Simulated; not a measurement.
# What PBE and CCSD(T) cost for CH12Si4

CH12Si4 has 17 atoms, and is taken here as neutral and with spin multiplicity 1. A run at the CCSD(T)/def2-TZVPP level (367 basis functions) took 14 s, on one NVIDIA H100 GPU and 4 threads of an AMD EPYC 7R13 (Zen 3). Every run below took under a minute.

Neighbour distances: Si–Si 2.34 Å, Si–C 1.89 Å, Si–H 1.49 Å, C–H 1.09 Å. The geometry need not be a minimum. Single points, run with an electronic-structure code. Each one ran with one NVIDIA H100 GPU and 4 threads of an AMD EPYC 7R13 (Zen 3).

| Method | Basis | Energy (hartree) | Correlation energy (hartree) | HOMO–LUMO gap (eV) | Wall time | Notes |
| --- | --- | --- | --- | --- | --- | --- |
| BLYP-D4 | def2-TZVPP (367 functions) | −1203.31645 | – | – | 21 s |  |
| PBE-D4 | def2-TZVPP (367 functions) | −1202.68396 | – | – | 20 s |  |
| B97M-V | def2-TZVPP (367 functions) | −1203.05752 | – | – | 16 s |  |
| r²SCAN-D4 | def2-TZVPP (367 functions) | −1203.21475 | – | – | 20 s |  |
| B3LYP-D4 | def2-TZVPP (367 functions) | −1203.46987 | – | – | 15 s |  |
| PBE0-D4 | def2-TZVPP (367 functions) | −1202.81633 | – | 7.34 | 12 s |  |
| ωB97M-V | def2-TZVPP (367 functions) | −1203.20014 | – | – | 9.5 s |  |
| PBE-QIDH | def2-TZVPP (367 functions) | −1202.45413 | – | – | 14 s | 21 frozen orbitals |
| MP2 | def2-QZVPP (697 functions) | −1201.41952 | −0.74117 | – | 16 s | 21 frozen orbitals |
| RPA@PBE | def2-TZVPP (367 functions) | −1201.91045 | −1.34720 | – | 14 s | 21 frozen orbitals |
| CCSD(T) | def2-TZVPP (367 functions) | −1201.46011 | −0.81914 | – | 14 s | 21 frozen orbitals |

No ratio to PBE-D4/def2-TZVPP is drawn for the higher levels, because of different settings or a GPU on a shared host. A busy host probably lengthened several of these runs.

The CCSD(T)/def2-TZVPP run was launched with `dft run in.yaml --threads 4 --pin off --events-out ev --progress --plain --max-ram 66560MiB --backend cuda --devices 0, --max-vram 37GiB`.

Times are wall-clock times, each measured once on a host shared with other jobs, which makes it rough. Other jobs may have used the GPU too. The times of the program are those of a development build of December 2026. Unless noted, its times include a search for a lower state from other starts. Results belong to these settings; their convergence is not shown here.
